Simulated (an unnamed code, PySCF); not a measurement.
# Timings for C4H3N3S: r²SCAN, CCSD(T) and more

C4H3N3S (SMILES N#CC(C#N)C(N)=S) has 11 atoms, and is taken here as neutral and with spin multiplicity 1. A run at the CCSD(T)/def2-SVP level (131 basis functions) needed 41 s in the unnamed code, on 2 threads of an Arm Neoverse V2.

Neighbour distances include: C–S 1.64 Å, C–N 1.16 to 1.34 Å, C–C 1.47 to 1.56 Å, N–H 1.01 Å. Single points, computed with the unnamed code. Each run used 2 threads of an Arm Neoverse V2.

| Method | Basis | Energy (hartree) | Correlation energy (hartree) | Wall time | Notes |
| --- | --- | --- | --- | --- | --- |
| MP2 | def2-TZVPP (301 functions) | −715.55857 | −1.36858 | 16 s | 12 frozen orbitals |
| CCSD(T) | def2-SVP (131 functions) | −714.88487 | −1.19767 | 41 s | 12 frozen orbitals |

No cost ratio is given, since the runs differ in settings.

Another geometry was used too. Neighbour distances include: C–S 1.63 Å, C–N 1.14 to 1.34 Å, C–C 1.45 to 1.53 Å, N–H 1.01 Å. NMR calculation, run with PySCF 2.14.0 (with in-house routines). Settings: pcSseg-1 (158 functions); density fitting; continuum solvent, benzene; PBE0. Result: mean C shielding 70.4 ppm, mean H shielding 25.34 ppm, HOMO–LUMO gap 5.14 eV.

Neighbour distances include: C–S 1.63 Å, C–N 1.14 to 1.34 Å, C–C 1.45 to 1.53 Å, N–H 1.01 Å. Single point, run with the unnamed code. Settings: def2-SVP (131 functions); no search from other starts. r²SCAN-D4 took 3.6 s on 2 threads of an Arm Neoverse V2. Result: energy −716.05075 hartree, HOMO–LUMO gap 3.30 eV.

The CCSD(T)/def2-SVP run was launched with `dft run input.yaml --threads 2 --pin off --max-ram 5220MiB --events-out events.jsonl --progress --plain --runs-dir runs`.

Times are wall-clock times, each measured once on a host shared with other jobs, which makes it rough. The unnamed code was a development build of December 2026, and later builds may differ in speed. Unless noted, its times include a search for a lower state from other starts. Results belong to these settings; their convergence is not shown here.
